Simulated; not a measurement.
What PBE and r²SCAN cost for B2Si3C2

The system is a crystal of composition B2Si3C2. A run at the r²SCAN level (14 atoms, 14×14×14 k mesh) finished in 5.1 min, on 1 thread of an Intel Xeon Platinum 8259CL (Cascade Lake). Every run below took under ten minutes.

Cell: 14 atoms, space group I-4m2, edges of 15.259 Å, angles of 168.2°, 168.2° and 16.7°, 10.54 Å³ per atom. Single points with forces and stress, run with an electronic-structure code. Settings: no spin polarisation.

Method  Basis        k mesh    Gap (eV)  Pressure (GPa)  Largest force (eV/Å)  Wall time  Hardware
PBE     PAW, 420 eV  8×8×8     none      −0.1            0.042                 15 s       4 threads, Intel Xeon Platinum 8259CL (Cascade Lake)
r²SCAN  PAW, 500 eV  14×14×14  none      −2.3            0.125                 5.1 min    1 thread, Intel Xeon Platinum 8259CL (Cascade Lake)

No ratio is drawn from the two times, since the runs differ in hardware and settings.

The r²SCAN run was launched with:
    dft run input.yaml --threads 1 --pin off --max-ram 2560MiB --backend cpu --events-out ev --progress --plain --runs-dir out

Times are wall-clock times, each measured once on a host shared with other jobs, which makes it rough. The program was a development build of December 2026, and later builds may differ in speed. Results belong to these settings; their convergence is not shown here.
